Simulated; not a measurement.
# CH6GeN2: results and run times by method

CH6GeN2 (SMILES C=[N][GeH2][NH2]) has 10 atoms, and is taken here as neutral and with spin multiplicity 1. A run at the CCSD(T)/def2-TZVPP level (225 basis functions) took 2.4 min, on 4 threads of an Arm Neoverse V1.

Neighbour distances include: Ge–N 1.83 to 1.87 Å, C–N 1.26 Å, Ge–H 1.53 to 1.55 Å, N–H 1.01 Å. Single points, run with an electronic-structure code. Each run used 4 threads of an Arm Neoverse V1.

| Method | Basis | Energy (hartree) | Correlation energy (hartree) | HOMO–LUMO gap (eV) | Dipole (D) | Wall time | Notes |
| --- | --- | --- | --- | --- | --- | --- | --- |
| PBE-D4 | def2-TZVPP (225 functions) | −2227.77384 | – | 3.74 | 1.07 | 2.2 s | also forces |
| r²SCAN-D4 | def2-TZVPP (225 functions) | −2228.17792 | – | 4.23 | 1.14 | 4.3 s | also forces |
| PBE0-D4 | def2-TZVPP (225 functions) | −2227.83664 | – | 6.22 | – | 2.7 s |  |
| ωB97M-V | def2-TZVPP (225 functions) | −2228.09053 | – | 10.72 | 1.21 | 10 s | also forces |
| ωB97X-V | def2-TZVPP (225 functions) | −2228.03582 | – | 10.94 | – | 7.0 s |  |
| B2PLYP | def2-TZVPP (225 functions) | −2227.78332 | – | – | – | 4.9 s | 12 frozen orbitals |
| MP2 | def2-QZVPP (440 functions) | −2226.87218 | −1.14039 | – | – | 21 s | 12 frozen orbitals |
| CCSD(T) | def2-TZVPP (225 functions) | −2226.58089 | −0.89843 | – | – | 2.4 min | 12 frozen orbitals |

At the same numerical settings on the same kind of machine, r²SCAN-D4/def2-TZVPP took about 1.9 times as long as PBE-D4/def2-TZVPP, and ωB97M-V/def2-TZVPP about 4.5 times. No ratio to PBE-D4/def2-TZVPP is drawn for the other higher levels, since the runs differ in settings.

The CCSD(T)/def2-TZVPP run was launched with `dft run in.yaml --threads 4 --pin off --events-out ev --progress --plain --max-ram 10444MiB`.

Times are wall-clock times, each measured once on a host shared with other jobs, which makes it rough. The program was a development build of December 2026, and later builds may differ in speed. Unless noted, its times include a search for a lower state from other starts. Results belong to these settings; their convergence is not shown here.
